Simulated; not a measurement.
# CH2STe at 6 levels of theory: results, times and hardware

CH2STe has 5 atoms, and is taken here as neutral and with spin multiplicity 1. A run at the CCSD(T)/def2-TZVPP level (151 basis functions) finished in 42 s, on 2 threads of an Arm Neoverse V2.

Neighbour distances: C–Te 1.97 Å, C–S 1.73 Å, S–H 1.35 to 1.39 Å. Single points, computed with an electronic-structure code. Settings: def2-TZVPP (151 functions); core potential. Each one ran with 2 threads of an Arm Neoverse V2.
- PBE-D4: 1.8 s; energy −705.19397 hartree
- r²SCAN-D4: 4.4 s; energy −705.46526 hartree
- B3LYP-D4: 2.1 s; energy −705.52447 hartree
- PBE0-D4: 2.2 s; energy −705.23419 hartree, HOMO–LUMO gap 2.58 eV
- ωB97M-V: 8.5 s; energy −705.33263 hartree
- CCSD(T) (10 frozen orbitals): 42 s; energy −704.26905 hartree, correlation energy −0.84096 hartree

On like hardware and at like settings, r²SCAN-D4 took about 2.5 times as long as PBE-D4, ωB97M-V about 4.9 times and CCSD(T) about 24 times.

The CCSD(T) run was launched with `dft run in.yaml --threads 2 --pin off --events-out ev --progress --plain --max-ram 4352MiB`.

Each time is the wall time of a single run on a host shared with other jobs, which makes it rough. The program was a development build of December 2026, and later builds may differ in speed. Unless noted, its times include a search for a lower state from other starts. Results belong to these settings; their convergence is not shown here.
